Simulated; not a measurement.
How long does r²SCAN take for CH4Se?

CH4Se has 6 atoms, and is taken here as neutral and with spin multiplicity 1. A run at the r²SCAN-D4/def2-SVP level (66 basis functions) took 3.3 s, on 1 thread of an AMD EPYC (Zen 3).

Neighbour distances: C–Se 1.74 Å, C–H 1.08 Å. No bond of normal length joins CH2Se, H and H, which come within 0.79 Å. Single points, run with an electronic-structure code. Each run used 1 thread of an AMD EPYC (Zen 3).

Method     Basis                    Energy (hartree)  Wall time  Notes
r²SCAN-D4  def2-SVP (66 functions)  −2441.62638       3.3 s      no search from other starts
HF         STO-3G (27 functions)    −2413.16212       0.76 s

No cost ratio is given, since the runs differ in settings.

The r²SCAN-D4/def2-SVP run was launched with:
    dft run input.yaml --threads 1 --pin off --max-ram 2610MiB --events-out events.jsonl --progress --plain --runs-dir runs

Times are wall-clock times, each measured once on a shared host, where other jobs can slow it. The program was a development build of December 2026, and later builds may differ in speed. Unless noted, its times include a search for a lower state from other starts. Results belong to these settings; their convergence is not shown here.
